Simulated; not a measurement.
# GeH3SO: results and run times by method

GeH3SO has 6 atoms, and is taken here with a charge of −1 and with spin multiplicity 1. A run at the CCSD(T)/def2-TZVPPD level (196 basis functions) finished in 95 s, on 2 threads of an Arm Neoverse V2.

Neighbour distances: Ge–S 2.41 Å, S–O 1.52 Å, Ge–H 1.61 Å, S–H 1.37 Å. Single points, run with an electronic-structure code. Settings: def2-TZVPPD (196 functions). Hardware for each run: 2 threads of an Arm Neoverse V2.

| Method | Energy (hartree) | Correlation energy (hartree) | HOMO–LUMO gap (eV) | Wall time | Notes |
| --- | --- | --- | --- | --- | --- |
| PBE-D4 | −2551.72892 | – | – | 2.2 s |  |
| r²SCAN-D4 | −2552.21134 | – | – | 4.8 s |  |
| B3LYP-D4 | −2552.36136 | – | – | 4.1 s |  |
| PBE0-D4 | −2551.80295 | – | 4.67 | 3.5 s |  |
| ωB97M-V | −2552.11296 | – | – | 12 s |  |
| CCSD(T) | −2550.27817 | −0.75351 | – | 95 s | 15 frozen orbitals |

On like hardware and at like settings, r²SCAN-D4 took about 2.1 times as long as PBE-D4, ωB97M-V about 5.3 times and CCSD(T) about 42 times.

The CCSD(T) run was launched with `dft run in.yaml --threads 2 --pin off --events-out ev --progress --plain --max-ram 4352MiB`.

Times are wall-clock times, each measured once on a shared host, where other jobs can slow it. The times of the program are those of a development build of December 2026. Unless noted, its times include a search for a lower state from other starts. Results belong to these settings; their convergence is not shown here.
